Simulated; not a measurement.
# How long does r²SCAN take for C4H10SSi2?

C4H10SSi2 (SMILES C[SiH2]C#C[SiH2]SC) has 17 atoms, and is taken here as neutral and with spin multiplicity 1. A run at the r²SCAN-D4/def2-SVP level (160 basis functions) took 3.9 s, on 4 threads of an Arm Neoverse N1.

Neighbour distances include: Si–S 2.16 Å, C–S 1.82 Å, Si–C 1.85 to 1.90 Å, C–C 1.21 Å. Single points, computed with an electronic-structure code. Each run used 4 threads of an Arm Neoverse N1.
- r²SCAN-D4 (def2-SVP, 160 functions; no search from other starts): 3.9 s; energy −1135.00212 hartree
- HF (STO-3G, 57 functions): 0.38 s; energy −1119.83501 hartree

No cost ratio is given, since the runs differ in settings.

The r²SCAN-D4/def2-SVP run was launched with `dft run input.yaml --threads 4 --pin off --max-ram 7830MiB --events-out events.jsonl --progress --plain --runs-dir runs`.

Times are wall-clock times, each measured once on a shared host, where other jobs can slow it. The program was a development build of December 2026, and later builds may differ in speed. Unless noted, its times include a search for a lower state from other starts. The results hold for the settings shown, and need not be converged.
